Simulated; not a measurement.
What PBE and CCSD(T) cost for GaBNH5

GaBNH5 has 8 atoms, and is taken here as neutral and with spin multiplicity 1. A run at the CCSD(T)/def2-TZVPP level (180 basis functions) took 60 s, on 2 threads of an Arm Neoverse V1. Every run below took under five minutes.

Neighbour distances include: Ga–N 2.16 Å, Ga–B 1.97 Å, Ga–H 1.57 Å, N–H 1.01 Å. Single points, run with an electronic-structure code. Settings: def2-TZVPP (180 functions). Each one ran with 2 threads of an Arm Neoverse V1.

Method     Energy (hartree)  Correlation energy (hartree)  HOMO–LUMO gap (eV)  Wall time  Notes
PBE-D4     −2006.98352       –                             –                   2.4 s
r²SCAN-D4  −2007.32589       –                             –                   4.6 s
B3LYP-D4   −2007.45816       –                             –                   2.9 s
PBE0-D4    −2007.03099       –                             2.38                2.9 s
ωB97M-V    −2007.23187       –                             –                   11 s
CCSD(T)    −2005.82452       −0.61294                      –                   60 s       11 frozen orbitals

On like hardware and at like settings, r²SCAN-D4 took about 2.0 times as long as PBE-D4, ωB97M-V about 4.7 times and CCSD(T) about 25 times.

The CCSD(T) run was launched with:
    dft run in.yaml --threads 2 --pin off --events-out ev --progress --plain --max-ram 4352MiB

Times are wall-clock times, each measured once on a host shared with other jobs, which makes it rough. The program was a development build of December 2026, and later builds may differ in speed. Unless noted, its times include a search for a lower state from other starts. Results belong to these settings; their convergence is not shown here.
